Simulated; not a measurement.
# The cost of calculations on LiSiS2

LiSiS2 has 4 atoms, and is taken here with a charge of +1 and with spin multiplicity 1. A run at the CCSD(T)/def2-TZVPP level (145 basis functions) finished in 41 s, on 1 thread of an AMD EPYC (Zen 3).

Neighbour distances: S–S 2.23 Å, Si–S 2.20 Å, Li–S 2.45 Å. Single points, run with an electronic-structure code. Each one ran with 1 thread of an AMD EPYC (Zen 3).
- PBE0 (def2-TZVPD, 152 functions; also forces): 15 s; energy −1092.83758 hartree, HOMO–LUMO gap 4.32 eV
- CCSD(T) (def2-TZVPP, 145 functions; 15 frozen orbitals): 41 s; energy −1091.84576 hartree, correlation energy −0.53201 hartree

No cost ratio is given, since the runs differ in settings.

Another geometry was used too. Neighbour distances: S–S 2.15 Å, Si–S 2.18 Å, Li–S 2.40 to 2.41 Å. Single point, run with an electronic-structure code. Settings: def2-SVP (63 functions); no search from other starts. r²SCAN-D4 took 4.5 s on 1 thread of an AMD EPYC (Zen 3). Result: energy −1092.77839 hartree.

The CCSD(T)/def2-TZVPP run was launched with `dft run input.yaml --threads 1 --pin off --max-ram 2610MiB --events-out events.jsonl --progress --plain --runs-dir runs`.

Times are wall-clock times, each measured once on a host shared with other jobs, which makes it rough. The times of the program are those of a development build of December 2026. Unless noted, its times include a search for a lower state from other starts. Results belong to these settings; their convergence is not shown here.
